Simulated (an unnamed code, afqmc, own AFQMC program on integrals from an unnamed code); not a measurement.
# Ge3SiH10: results and run times by method

Ge3SiH10 has 14 atoms, and is taken here with a charge of +1 and with spin multiplicity 2. A run at the CCSD(T)/def2-TZVPP level (326 basis functions) took 77 s in the unnamed code, on one NVIDIA H100 GPU and 2 threads of an AMD EPYC 7R13 (Zen 3).

Neighbour distances: Ge–Si 2.39 Å, Ge–H 1.54 Å, Si–H 1.50 Å. The geometry need not be a minimum. Single points, computed with the unnamed code. Settings: unrestricted.

| Method | Basis | Energy (hartree) | Correlation energy (hartree) | Wall time | Hardware | Notes |
| --- | --- | --- | --- | --- | --- | --- |
| PBE | def2-TZVP (241 functions) | −6525.06184 | – | 77 s | 2 threads, AMD EPYC 7R13 (Zen 3) |  |
| r²SCAN | def2-TZVP (241 functions) | −6526.11961 | – | 2.2 min | 2 threads, AMD EPYC 7R13 (Zen 3) |  |
| B3LYP | def2-TZVP (241 functions) | −6526.34243 | – | 2.1 min | 2 threads, AMD EPYC 7R13 (Zen 3) |  |
| PBE0 | def2-TZVP (241 functions) | −6525.25818 | – | 2.2 min | 2 threads, AMD EPYC 7R13 (Zen 3) |  |
| B2PLYP | def2-TZVP (241 functions) | −6524.77901 | – | 4.2 min | 2 threads, AMD EPYC 7R13 (Zen 3) | 47 frozen orbitals |
| MP2 | def2-QZVPP (637 functions) | −6521.16972 | −0.50299 | 15 s | 1 × NVIDIA H100 + 2 threads, AMD EPYC 7R13 (Zen 3) | 47 frozen orbitals |
| CCSD(T) | def2-TZVPP (326 functions) | −6521.10937 | −0.57893 | 77 s | 1 × NVIDIA H100 + 2 threads, AMD EPYC 7R13 (Zen 3) | 47 frozen orbitals |

No ratio to PBE/def2-TZVP is drawn for the higher levels, because of different hardware or settings or searches for a lower state.

The geometry is the same as above. Single point, run with afqmc (an in-house AFQMC program). Settings: def2-TZVP (241 functions); unrestricted; 25 correlated electrons; integrals made beforehand. AFQMC/CISD (phaseless, with the CISD trial state; statistical error 0.59 millihartree) result: energy −6521.08501 hartree.

A busy host probably lengthened the run of AFQMC/CISD.

The CCSD(T)/def2-TZVPP run was launched with `dft run in.yaml --threads 2 --pin off --events-out ev --progress --plain --max-ram 34560MiB --backend cuda --devices 0, --max-vram 37GiB`.

Times are wall-clock times, each measured once on a host shared with other jobs, which makes it rough. Other jobs may have used the GPU too. The unnamed code was a development build of December 2026, and later builds may differ in speed. Unless noted, its times include a search for a lower state from other starts. The results hold for the settings shown, and need not be converged.
